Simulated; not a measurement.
C4H10P2Si: results and run times by method

C4H10P2Si (SMILES CC#CC[SiH](P)P) has 17 atoms, and is taken here as neutral and with spin multiplicity 1. A run at the r²SCAN-D4/def2-SVP level (160 basis functions) finished in 2.1 s, on 4 threads of an Arm Neoverse V1. Every run below took under ten seconds.

Neighbour distances include: Si–P 2.26 Å, Si–C 1.93 Å, C–C 1.20 to 1.45 Å, P–H 1.38 to 1.39 Å. Single points, run with an electronic-structure code. Each run used 4 threads of an Arm Neoverse V1.

Method     Basis                     Energy (hartree)  Wall time  Notes
r²SCAN-D4  def2-SVP (160 functions)  −1129.99843       2.1 s      no search from other starts
HF         STO-3G (57 functions)     −1114.83858       0.26 s

No ratio is drawn from the two times, since the runs differ in settings.

The r²SCAN-D4/def2-SVP run was launched with:
    dft run input.yaml --threads 4 --pin off --max-ram 7830MiB --events-out events.jsonl --progress --plain --runs-dir runs

Each time is the wall time of a single run on a host shared with other jobs, which makes it rough. The program was a development build of December 2026, and later builds may differ in speed. Unless noted, its times include a search for a lower state from other starts. Results belong to these settings; their convergence is not shown here.
